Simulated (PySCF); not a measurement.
# C5H8Si at 5 levels of theory: results, times and hardware

C5H8Si has 14 atoms, and is taken here as neutral and with spin multiplicity 1. An NMR calculation at the B3LYP/pcSseg-1 level (149 basis functions) finished in 13 s in PySCF, on 1 thread of an Arm Neoverse V1. Every run below took under a minute.

Neighbour distances: Si–C 1.87 to 2.32 Å, C–C 1.34 to 1.52 Å, Si–H 1.50 Å, C–H 1.09 to 1.10 Å. NMR calculations, computed with PySCF 2.14.0 (with in-house routines). Settings: pcSseg-1 (149 functions); density fitting. Each run used 1 thread of an Arm Neoverse V1.
- LDA: 17 s; mean C shielding 50.6 ppm, mean H shielding 25.44 ppm, HOMO–LUMO gap 4.79 eV
- PBE: 20 s; mean C shielding 56.0 ppm, mean H shielding 25.93 ppm, HOMO–LUMO gap 4.86 eV
- B3LYP: 13 s; mean C shielding 54.0 ppm, mean H shielding 26.24 ppm, HOMO–LUMO gap 6.50 eV
- LC-ωPBE: 24 s; mean C shielding 60.4 ppm, mean H shielding 26.11 ppm, HOMO–LUMO gap 11.91 eV
- PBE0: 13 s; mean C shielding 59.2 ppm, mean H shielding 26.03 ppm, HOMO–LUMO gap 6.94 eV

At the same numerical settings on the same kind of machine, PBE0 took about 0.66 times as long as PBE. A ratio under one can come from fewer iterations or a quieter host.

Times are wall-clock times, each measured once on a host shared with other jobs, which makes it rough. Results belong to these settings; their convergence is not shown here.
